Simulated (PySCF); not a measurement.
C3HF4PS: results and run times by method

C3HF4PS (SMILES FC1=C(C(F)(F)F)[PH]1=S) has 10 atoms, and is taken here as neutral and with spin multiplicity 1. An NMR calculation at the PBE0/pcSseg-1 level (172 basis functions) finished in 21 s in PySCF, on 1 thread of an Arm Neoverse V1. Every run below took under a minute.

Neighbour distances include: P–S 1.91 Å, C–P 1.83 to 1.84 Å, C–F 1.31 to 1.34 Å, C–C 1.34 to 1.49 Å. NMR calculations with field gradients, run with PySCF 2.14.0 (with in-house routines). Settings: density fitting. Hardware for each run: 1 thread of an Arm Neoverse V1.

Method  Basis                     Mean C shielding (ppm)  Mean H shielding (ppm)  HOMO–LUMO gap (eV)  Wall time  Notes
BLYP    6-311G** (184 functions)  35.4                    24.08                   4.05                36 s       also a triplet excitation
PBE0    pcSseg-1 (172 functions)  40.0                    23.63                   6.15                21 s

No cost ratio is given, since the runs differ in settings.

Times are wall-clock times, each measured once on a host shared with other jobs, which makes it rough. Results belong to these settings; their convergence is not shown here.
